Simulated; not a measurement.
# As2P2: results and run times by method

As2P2 has 4 atoms, and is taken here with a charge of +1 and with spin multiplicity 2. A run at the PBE0-D4/def2-TZVP level (170 basis functions) finished in 14 s, on 4 threads of an Arm Neoverse V2, building on an earlier run. Every run below took under a minute.

Neighbour distances: As–As 2.43 Å, As–P 2.33 Å, P–P 2.22 Å. Single points, run with an electronic-structure code. Settings: def2-TZVP (170 functions); unrestricted; no search from other starts; started from an earlier run. Hardware for each run: 4 threads of an Arm Neoverse V2.

| Method | Energy (hartree) | Wall time |
| --- | --- | --- |
| PBE-D4 | −5153.27592 | 18 s |
| r²SCAN-D4 | −5154.16670 | 41 s |
| PBE0-D4 | −5153.44302 | 14 s |

No ratio to PBE-D4 is drawn for r²SCAN-D4 or PBE0-D4, because of a start from an earlier run.

The PBE0-D4 run was launched with `dft run in.yaml --threads 4 --pin off --events-out ev --progress --plain --max-ram 3916MiB`.

Times are wall-clock times, each measured once on a shared host, where other jobs can slow it. The times of the program are those of a development build of December 2026. Results belong to these settings; their convergence is not shown here.
